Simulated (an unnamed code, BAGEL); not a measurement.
# What HF and r²SCAN cost for AlH3SeO2

AlH3SeO2 (SMILES [OH][Al]([OH])[SeH]) has 7 atoms, and is taken here as neutral and with spin multiplicity 3, which need not be its ground state. A run at the r²SCAN/cc-pVQZ level (327 basis functions) needed 52 s in the unnamed code, on 2 threads of an Arm Neoverse V2. Every run below took under a minute.

Neighbour distances: Al–Se 2.32 Å, Al–O 1.68 Å, Se–H 1.47 Å, O–H 0.95 Å. Single point, computed with the unnamed code. Settings: cc-pVQZ (327 functions); unrestricted. r²SCAN took 52 s on 2 threads of an Arm Neoverse V2. Result: energy −2796.24611 hartree.

The geometry is the same as above. Single point, run with BAGEL 1.2.2. Settings: STO-3G (40 functions); unrestricted; density fitting with qzvpp-jkfit. HF took 3.9 s on 1 thread of an Arm Neoverse V1. Result: energy −2761.83001 hartree, dipole 4.20 D.

The r²SCAN/cc-pVQZ run was launched with `dft run input.yaml --threads 2 --pin off --max-ram 5400MiB --backend cpu --events-out ev --progress --plain --runs-dir out`.

Each time is the wall time of a single run on a shared host, where other jobs can slow it. The times of the unnamed code are those of a development build of December 2026. Unless noted, its times include a search for a lower state from other starts. The results hold for the settings shown, and need not be converged.
